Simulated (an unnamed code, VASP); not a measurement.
# How long does HSE06 take for Be64C32H?

The system is a supercell of composition Be64C32H. A run at the HSE06 level (97 atoms, 1×1×1 shifted k mesh) finished in 45 s in the unnamed code, on one NVIDIA H100 GPU and 2 threads of an AMD EPYC 7R13 (Zen 3).

Cell: 97 atoms, edges of 8.621 Å, angles of 90°, 6.61 Å³ per atom. Single point with forces, populations, fields on a grid and analysis of states, run with the unnamed code. Settings: plane waves to 420 eV with PAW; a 1×1×1 shifted k mesh; spin-polarised; symmetry off. HSE06 took 45 s on one NVIDIA H100 GPU and 2 threads of an AMD EPYC 7R13 (Zen 3). Result: largest force 0.491 eV/Å.

At one k point in this cell, the results of HSE06 may be off.

Starting cell: 97 atoms, edges of 8.621 Å, angles of 90°, 6.61 Å³ per atom. Its atoms' positions may differ from those above. Relaxation of the atoms, computed with VASP 6.6.1. Further output: populations. Settings: plane waves to 520 eV with PAW (Be, C, H); a 1×1×1 shifted k mesh; spin-polarised; symmetry off; PBEsol with 8 MPI ranks on an Intel Xeon Platinum 8488C (Sapphire Rapids). Result: gap 0.77 eV, net moment 1.00 μB.

The HSE06 run was launched with `dft run in.yaml --threads 2 --pin off --max-ram 20900MiB --runs-dir r --events-out ev --progress --plain --backend cuda --devices 0, --max-vram 18GiB`.

Times are wall-clock times, each measured once on a host shared with other jobs, which makes it rough. Other jobs may have used the GPU too. The unnamed code was a development build of December 2026, and later builds may differ in speed. With spin, its times can include a search for a lower state. Gaps lie between the cell's highest filled and lowest empty level on the k mesh. The 1×1×1 mesh is coarse, and a denser one would cost more. Results belong to these settings; their convergence is not shown here.
